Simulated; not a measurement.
# How long does HSE06 take for CuB32As32?

The system is a supercell of composition CuB32As32 with a charge of +1 per cell. A run at the HSE06 level (65 atoms, 1×1×1 shifted k mesh) finished in 17 s, on one NVIDIA GB200 GPU and 8 threads of an Arm Neoverse V2.

Cell: 65 atoms, edges of 9.536 Å, angles of 90°, 13.34 Å³ per atom. Single point with forces, populations and analysis of states, computed with an electronic-structure code. Settings: plane waves to 420 eV with PAW; a 1×1×1 shifted k mesh; no spin polarisation; symmetry off. HSE06 took 17 s on one NVIDIA GB200 GPU and 8 threads of an Arm Neoverse V2. Result: largest force 0.136 eV/Å.

At one k point in this cell, the results of HSE06 may be off.

Starting cell: 65 atoms, edges of 9.536 Å, angles of 90°, 13.34 Å³ per atom. Its atoms' positions may differ from those above. Relaxation of the atoms, computed with an electronic-structure code. Further output: populations. Settings: plane waves to 420 eV with PAW; a 1×1×1 shifted k mesh; no spin polarisation; symmetry off. PBEsol took 5.0 s on one NVIDIA GB200 GPU and 8 threads of an Arm Neoverse V2. Result: gap 1.80 eV.

The HSE06 run was launched with `dft run in.yaml --threads 8 --pin off --max-ram 118750MiB --runs-dir r --events-out ev --progress --plain --backend cuda --devices 0, --max-vram 170GiB`.

Times are wall-clock times, each measured once on a host shared with other jobs, which makes it rough. Other jobs may have used the GPU too. The times of the program are those of a development build of December 2026. Gaps lie between the cell's highest filled and lowest empty level on the k mesh. The results hold for the settings shown, and need not be converged.
